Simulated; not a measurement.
# The cost of calculations on C4H9NS

C4H9NS (SMILES CSCC(C)=N) has 15 atoms, and is taken here as neutral and with spin multiplicity 1. A run at the CCSD(T)/def2-SVP level (133 basis functions) finished in 11 s, on 2 threads of an Intel Xeon 6975P-C (Granite Rapids). Every run below took under a minute.

Neighbour distances include: C–S 1.81 to 1.82 Å, C–N 1.27 Å, C–C 1.50 Å, N–H 1.03 Å. Single points, run with an electronic-structure code. Each one ran with 2 threads of an Intel Xeon 6975P-C (Granite Rapids).
- MP2 (def2-TZVPP, 323 functions; 10 frozen orbitals): 8.7 s; energy −609.83642 hartree, correlation energy −1.06647 hartree
- CCSD(T) (def2-SVP, 133 functions; 10 frozen orbitals): 11 s; energy −609.35195 hartree, correlation energy −0.95964 hartree

No cost ratio is given, since the runs differ in settings.

Another geometry was used too. Neighbour distances include: C–S 1.81 to 1.83 Å, C–N 1.26 Å, C–C 1.49 to 1.50 Å, N–H 1.02 Å. Single point, computed with an electronic-structure code. Settings: def2-SVP (133 functions); no search from other starts. r²SCAN-D4 took 3.3 s on 4 threads of an Arm Neoverse N1. Result: energy −610.33308 hartree.

The CCSD(T)/def2-SVP run was launched with `dft run input.yaml --threads 2 --pin off --max-ram 5220MiB --events-out events.jsonl --progress --plain --runs-dir runs`.

Times are wall-clock times, each measured once on a shared host, where other jobs can slow it. The times of the program are those of a development build of December 2026. Unless noted, its times include a search for a lower state from other starts. The results hold for the settings shown, and need not be converged.
